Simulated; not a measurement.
Timings for Ba2PN3: PBEsol and r²SCAN

The system is a crystal of composition Ba2PN3. A relaxation of cell and atoms at the r²SCAN+rVV10 level (6 atoms, 6×6×8 k mesh) took 1.8 min, on 2 threads of an Arm Neoverse V2. Every run below took under five minutes.

Starting cell: 6 atoms, space group Cmmm, edges of 7.123, 7.123 and 2.993 Å, angles of 90°, 90° and 138.3°, 16.83 Å³ per atom. Relaxation of cell and atoms, computed with an electronic-structure code. Further output: fields on a grid. Settings: plane waves to 500 eV with PAW; a 6×6×8 k mesh; no spin polarisation. r²SCAN+rVV10 took 1.8 min on 2 threads of an Arm Neoverse V2. Result: relaxed volume 16.89 Å³/atom, no gap.

Starting cell: 6 atoms, space group Cmmm, edges of 6.281, 6.281 and 4.227 Å, angles of 90°, 90° and 129.4°, 21.48 Å³ per atom. Relaxation of cell and atoms, computed with an electronic-structure code. Settings: plane waves to 420 eV with PAW; a 4×4×6 k mesh; no spin polarisation. PBEsol took 62 s on 2 threads of an Arm Neoverse V2. Result: relaxed volume 16.83 Å³/atom, no gap.

The r²SCAN+rVV10 run was launched with:
    dft run input.yaml --threads 2 --pin off --max-ram 2211MiB --backend cpu --events-out ev --progress --plain --runs-dir out

Times are wall-clock times, each measured once on a shared host, where other jobs can slow it. The times of the program are those of a development build of December 2026. The results hold for the settings shown, and need not be converged.
